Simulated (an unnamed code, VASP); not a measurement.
# The cost of calculations on Sn4C

The system is a periodic cell of composition Sn4C. A run at the r²SCAN level (5 atoms, 12×12×4 k mesh) finished in 30 s in the unnamed code, on 1 thread of an Arm Neoverse V2.

Starting cell: 10 atoms, space group P1, edges of 3.376, 5.928 and 11.861 Å, angles of 91.4°, 95.3° and 90.4°, 23.63 Å³ per atom. Relaxation of cell and atoms, computed with VASP 6.6.1. Settings: plane waves to 600 eV with PAW (C, Sn_d); a 6×4×2 k mesh; no spin polarisation; PBE. Result: relaxed volume 23.59 Å³/atom, no gap.

Another cell: 5 atoms, space group P-3m1, edges of 3.472, 3.472 and 10.931 Å, angles of 90°, 90° and 120°, 22.82 Å³ per atom. Single point with forces and stress, run with the unnamed code. Settings: plane waves to 500 eV with PAW; a 12×12×4 k mesh; no spin polarisation. r²SCAN took 30 s on 1 thread of an Arm Neoverse V2. Result: no gap, pressure −1.7 GPa, largest force 0.146 eV/Å.

The r²SCAN run was launched with `dft run input.yaml --threads 1 --pin off --max-ram 2560MiB --backend cpu --events-out ev --progress --plain --runs-dir out`.

Each time is the wall time of a single run on a host shared with other jobs, which makes it rough. The times of the unnamed code are those of a development build of December 2026. The results hold for the settings shown, and need not be converged.
